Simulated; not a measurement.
# How long does HSE06 take for Cd2Ga46O72?

The system is a supercell of composition Cd2Ga46O72. A run at the HSE06 level (120 atoms, 1×1×1 shifted k mesh) finished in 2.4 min, on one NVIDIA H100 GPU and 4 threads of an AMD EPYC 7R13 (Zen 3). Every run below took under five minutes.

Cell: 120 atoms, edges of 12.277, 9.142 and 11.621 Å, angles of 90°, 103.7° and 90°, 10.56 Å³ per atom. Single point with forces, populations and analysis of states, run with an electronic-structure code. Settings: plane waves to 420 eV with PAW; a 1×1×1 shifted k mesh; no spin polarisation; symmetry off. HSE06 took 2.4 min on one NVIDIA H100 GPU and 4 threads of an AMD EPYC 7R13 (Zen 3). Result: gap 0.39 eV, largest force 0.470 eV/Å.

At one k point in this cell, the results of HSE06 may be off.

Starting cell: 120 atoms, edges of 12.277, 9.142 and 11.621 Å, angles of 90°, 103.7° and 90°, 10.56 Å³ per atom. Its atoms' positions may differ from those above. Relaxation of the atoms, computed with an electronic-structure code. Further output: populations. Settings: plane waves to 420 eV with PAW; a 1×1×1 shifted k mesh; no spin polarisation; symmetry off. PBEsol took 31 s on one NVIDIA H100 GPU and 4 threads of an AMD EPYC 7R13 (Zen 3). Result: gap 0.05 eV.

The HSE06 run was launched with `dft run in.yaml --threads 4 --pin off --max-ram 42750MiB --runs-dir r --events-out ev --progress --plain --backend cuda --devices 0, --max-vram 37GiB`.

Each time is the wall time of a single run on a shared host, where other jobs can slow it. Other jobs may have used the GPU too. The times of the program are those of a development build of December 2026. Gaps lie between the cell's highest filled and lowest empty level on the k mesh. The results hold for the settings shown, and need not be converged.
